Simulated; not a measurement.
# Timings for C7H5MoNO2S: PBE, PBE-QIDH and more

C7H5MoNO2S has 17 atoms, and is taken here with a charge of −1 and with spin multiplicity 2. A run at the PBE-QIDH/def2-TZVP level (417 basis functions) finished in 11 s, on one NVIDIA H100 GPU and 2 threads of an AMD EPYC 7R13 (Zen 3), building on an earlier run. Every run below took under a minute.

Neighbour distances include: Mo–N 1.82 Å, Mo–C 1.98 to 2.41 Å, N–S 1.57 Å, C–O 1.17 Å. Single points, run with an electronic-structure code. Settings: def2-TZVP (417 functions); unrestricted; no search from other starts; density fitting; core potential. Each run used one NVIDIA H100 GPU and 2 threads of an AMD EPYC 7R13 (Zen 3).
- PBE-D4 (started from an earlier run): 7.0 s; energy −941.04769 hartree
- revPBE-D4 (started from an earlier run): 4.5 s; energy −941.63368 hartree
- r²SCAN-D4 (started from an earlier run): 6.0 s; energy −941.47037 hartree
- CAM-B3LYP-D4 (started from an earlier run): 7.0 s; energy −941.42014 hartree
- PBE0-D4: 11 s; energy −941.01129 hartree
- PBE-QIDH (15 frozen orbitals; started from an earlier run): 11 s; energy −940.73261 hartree

No ratio to PBE-D4 is drawn for the higher levels, because of different settings or a start from an earlier run. The highest filled level lies above zero in at least one run, where the extra charge is then held only by the finite basis. ⟨S²⟩ of the unrestricted determinant reaches 1.09, against 0.75 for a pure spin state.

The PBE-QIDH run was launched with `dft run in.yaml --threads 2 --pin off --events-out ev --progress --plain --max-ram 22528MiB --backend cuda --devices 0, --max-vram 18GiB`.

Each time is the wall time of a single run on a shared host, where other jobs can slow it. Other jobs may have used the GPU too. The program was a development build of December 2026, and later builds may differ in speed. Results belong to these settings; their convergence is not shown here.
